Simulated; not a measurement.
# What PBE and r²SCAN cost for Rb3Zn2

The system is a crystal of composition Rb3Zn2. A run at the r²SCAN level (10 atoms, 6×6×6 k mesh) needed 3.4 min, on 1 thread of an Arm Neoverse V1. Every run below took under ten minutes.

Cell: 10 atoms, space group R-3c, edges of 9.375 Å, angles of 57.6°, 55.05 Å³ per atom. Single points with forces and stress, computed with an electronic-structure code. Settings: a 6×6×6 k mesh; no spin polarisation. Hardware for each run: 1 thread of an Arm Neoverse V1.

| Method | Basis | Gap (eV) | Pressure (GPa) | Largest force (eV/Å) | Wall time | Notes |
| --- | --- | --- | --- | --- | --- | --- |
| PBE | PAW, 420 eV | none | 0.0 | 0.001 | 8.0 min | also bands on a path, DOS, Bader charges and populations |
| r²SCAN | PAW, 500 eV | none | −0.3 | 0.185 | 3.4 min |  |

No ratio is drawn from the two times, since the runs differ in settings.

The r²SCAN run was launched with `dft run input.yaml --threads 1 --pin off --max-ram 2560MiB --backend cpu --events-out ev --progress --plain --runs-dir out`.

Times are wall-clock times, each measured once on a shared host, where other jobs can slow it. The program was a development build of December 2026, and later builds may differ in speed. The results hold for the settings shown, and need not be converged.
